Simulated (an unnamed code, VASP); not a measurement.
Timings for Cs3P: PBE, G₀W₀@PBE and more

The system is a crystal of composition Cs3P. A run at the G₀W₀@PBE level (4 atoms, 4×4×4 k mesh) needed 8.2 min in the unnamed code, on 2 threads of an Arm Neoverse V1.

Cell: 4 atoms, space group Fm-3m, edges of 6.154 Å, angles of 60°, 41.19 Å³ per atom. Single points, run with the unnamed code. Settings: a 4×4×4 k mesh; no spin polarisation.

Method    Basis        Gap (eV)  Pressure (GPa)  Wall time  Hardware                    Notes
PBE       PAW, 420 eV  0.96      0.5             1.5 s      4 threads, Arm Neoverse N1  also forces and stress
r²SCAN    PAW, 500 eV  1.18      0.0             4.1 s      2 threads, Arm Neoverse V1  also forces and stress
HSE06     PAW, 420 eV  1.55      0.2             2.0 min    2 threads, Arm Neoverse V1  also forces, stress and bands on a path
PBE0      PAW, 420 eV  2.21      0.1             2.0 min    2 threads, Arm Neoverse V1  also forces, stress and bands on a path
G₀W₀@PBE  PAW, 420 eV  1.63      –               8.2 min    2 threads, Arm Neoverse V1  619 empty bands; screening to 140 eV; contour deformation

No ratio to PBE is drawn for the higher levels, since the runs differ in hardware and settings. From PBE to HSE06 the gap goes from 0.96 to 1.55 eV. The 1.63 eV of G₀W₀@PBE is a quasiparticle gap; its starting point has 0.96 eV.

The cell is the same as above. Single points, run with VASP 6.6.1. Settings: a 4×4×4 k mesh; no spin polarisation.

Method  Basis                   Gap (eV)  Pressure (GPa)  Notes
PBE     PAW (Cs_sv, P), 500 eV  0.95      0.6             also fields on a grid
r²SCAN  PAW (Cs_sv, P), 550 eV  1.17      0.1
HSE06   PAW (Cs_sv, P), 400 eV  1.54      0.2             also fields on a grid

The starting cell is the same as above. Relaxation of cell and atoms, computed with the unnamed code. Settings: plane waves to 420 eV with PAW; a 4×4×4 k mesh; no spin polarisation. HSE06 took 2.4 min on 2 threads of an Arm Neoverse V1. Result: relaxed volume 41.69 Å³/atom, gap 1.53 eV.

Starting cell: 4 atoms, space group Fm-3m, edges of 6.237 Å, angles of 60°, 42.88 Å³ per atom. Relaxations of cell and atoms, run with the unnamed code. Settings: a 4×4×4 k mesh; no spin polarisation. Hardware for each run: 2 threads of an Arm Neoverse V1.

Method  Basis        Relaxed volume (Å³/atom)  Gap (eV)  Wall time  Notes
LDA     PAW, 420 eV  36.37                     0.67      5.8 s      also fields on a grid
r²SCAN  PAW, 500 eV  41.19                     1.18      11 s

No cost ratio is given, since the runs differ in settings.

The G₀W₀@PBE run was launched with:
    dft run input.yaml --threads 2 --pin off --max-ram 3686MiB --backend cpu --events-out ev --progress --plain --runs-dir out

Times are wall-clock times, each measured once on a host shared with other jobs, which makes it rough. The unnamed code was a development build of December 2026, and later builds may differ in speed. Gaps are read on the k mesh, which can miss the band edges. Results belong to these settings; their convergence is not shown here.
